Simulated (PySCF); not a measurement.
What TPSS and r²SCAN cost for NdNH3Cl3

NdNH3Cl3 has 8 atoms, and is taken here with a charge of +1 and with spin multiplicity 1. A run at the r²SCAN level (113 basis functions) needed 12 s in PySCF, on 2 threads of an Arm Neoverse V1, building on an earlier run.

Neighbour distances: Nd–Cl 2.41 Å, Nd–N 2.45 Å, N–H 1.03 Å. Single points with forces, run with PySCF 2.14.0. Settings: Nd lcecp-2-SVP with ECP48, Cl def2-SVP, N def2-SVP, H def2-SVP (113 functions); density fitting; 2 f electrons in the core, outside the multiplicity; started from an earlier run. Each run used 2 threads of an Arm Neoverse V1.

Method  Energy (hartree)  HOMO–LUMO gap (eV)  Wall time
TPSS    −1476.75486       4.58                12 s
r²SCAN  −1476.57841       4.84                12 s

No cost ratio is given, because of a start from an earlier run.

The r²SCAN run was launched with:
    OMP_NUM_THREADS=2 python run.py

Times are wall-clock times, each measured once on a shared host, where other jobs can slow it. The results hold for the settings shown, and need not be converged.
